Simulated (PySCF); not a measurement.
# Timings for C5H11O: BP86 and PBE0

C5H11O (SMILES CC(C)(C)C[O-]) has 17 atoms, and is taken here with a charge of −1 and with spin multiplicity 1. An NMR calculation at the PBE0/pcSseg-1 level (157 basis functions) needed 68 s in PySCF, on 1 thread of an Arm Neoverse N1. Every run below took under five minutes.

Neighbour distances: C–O 1.30 Å, C–C 1.52 to 1.60 Å, C–H 1.09 to 1.15 Å. NMR calculations, computed with PySCF 2.14.0 (with in-house routines). Settings: density fitting. Each one ran with 1 thread of an Arm Neoverse N1.
- BP86 (6-31G, 76 functions): 19 s; mean C shielding 152.1 ppm, mean H shielding 31.11 ppm, HOMO–LUMO gap 3.49 eV
- PBE0 (pcSseg-1, 157 functions; also field gradients and a triplet excitation): 68 s; mean C shielding 142.4 ppm, mean H shielding 30.12 ppm, HOMO–LUMO gap 4.87 eV

No cost ratio is given, since the runs differ in settings.

Each time is the wall time of a single run on a shared host, where other jobs can slow it. The results hold for the settings shown, and need not be converged.
